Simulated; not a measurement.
# Timings for C2H4O2S: r²SCAN, PBE0 and more

C2H4O2S (SMILES COC(=O)S) has 9 atoms, and is taken here as neutral and with spin multiplicity 1. A run at the PBE0/def2-SVP level (94 basis functions) took 5.7 s, on 1 thread of an AMD EPYC 9R45 (Zen 5). Every run below took under ten seconds.

Neighbour distances: C–S 1.77 Å, C–O 1.20 to 1.43 Å, S–H 1.34 Å, C–H 1.09 Å. Single points with forces, computed with an electronic-structure code. Hardware for each run: 1 thread of an AMD EPYC 9R45 (Zen 5).

| Method | Basis | Energy (hartree) | Correlation energy (hartree) | HOMO–LUMO gap (eV) | Dipole (D) | Wall time | Notes |
| --- | --- | --- | --- | --- | --- | --- | --- |
| r²SCAN | def2-SVP (94 functions) | −626.82093 | – | 6.31 | 2.94 | 7.8 s |  |
| HF | def2-SVP (94 functions) | −625.02336 | – | 15.29 | 3.07 | 3.0 s |  |
| B3LYP | 6-31G* (87 functions) | −627.25634 | – | 7.72 | 2.89 | 5.4 s |  |
| PBE0 | def2-SVP (94 functions) | −626.57770 | – | 8.16 | 2.89 | 5.7 s |  |
| CCSDT | STO-3G (33 functions) | −619.20237 | −0.28260 | – | – | 5.4 s | 9 frozen orbitals; scalar-relativistic; low accuracy setting |

On like hardware and at like settings, PBE0/def2-SVP took about 0.73 times as long as r²SCAN/def2-SVP. A ratio under one can come from fewer iterations or a quieter host. No ratio to r²SCAN/def2-SVP is drawn for B3LYP/6-31G* or CCSDT/STO-3G, since the runs differ in settings.

The PBE0/def2-SVP run was launched with `dft run input.yaml --threads 1 --pin off --max-ram 2610MiB --events-out events.jsonl --progress --plain --runs-dir runs`.

Each time is the wall time of a single run on a host shared with other jobs, which makes it rough. The program was a development build of December 2026, and later builds may differ in speed. Unless noted, its times include a search for a lower state from other starts. Results belong to these settings; their convergence is not shown here.
